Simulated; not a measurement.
# What PBE and CCSD(T) cost for Pt3P

Pt3P has 4 atoms, and is taken here with a charge of −1 and with spin multiplicity 1. A run at the CCSD(T)/def2-SVPD level (129 basis functions) took 70 s, on 4 threads of an AMD EPYC 7B13 (Zen 3), building on an earlier run.

Neighbour distances: Pt–Pt 2.73 Å, Pt–P 2.21 to 2.23 Å. Single points, computed with an electronic-structure code. Settings: no search from other starts; core potential; started from an earlier run. Each one ran with 4 threads of an AMD EPYC 7B13 (Zen 3).

| Method | Basis | Energy (hartree) | Correlation energy (hartree) | HOMO–LUMO gap (eV) | Wall time | Notes |
| --- | --- | --- | --- | --- | --- | --- |
| PBE-D4 | def2-TZVPD (172 functions) | −699.58097 | – | 0.35 | 2.3 s |  |
| r²SCAN-D4 | def2-TZVPD (172 functions) | −699.69775 | – | 0.45 | 5.5 s | also forces |
| HSE06-D4 | def2-TZVPD (172 functions) | −699.39180 | – | 1.08 | 3.0 s |  |
| PBE0-D4 | def2-TZVPD (172 functions) | −699.39710 | – | 1.79 | 3.3 s |  |
| ωB97M-V | def2-TZVPD (172 functions) | −699.21203 | – | 5.01 | 10 s |  |
| B2PLYP | def2-TZVPD (172 functions) | −698.87687 | – | – | 5.5 s | 5 frozen orbitals |
| MP2 | def2-TZVPD (172 functions) | −697.66380 | −1.64052 | – | 4.0 s | 5 frozen orbitals |
| RPA@PBE | def2-TZVPD (172 functions) | −697.98919 | −2.07886 | – | 14 s | 5 frozen orbitals |
| CCSD(T) | def2-SVPD (129 functions) | −697.19581 | −1.31494 | – | 70 s | 5 frozen orbitals |

No ratio to PBE-D4/def2-TZVPD is drawn for the higher levels, because of different settings or a start from an earlier run. The T1 diagnostic reaches 0.050, so coupled cluster is less dependable here than usual.

The CCSD(T)/def2-SVPD run was launched with `dft run in.yaml --threads 4 --pin off --events-out ev --progress --plain --max-ram 3916MiB`.

Each time is the wall time of a single run on a host shared with other jobs, which makes it rough. The program was a development build of December 2026, and later builds may differ in speed. Results belong to these settings; their convergence is not shown here.
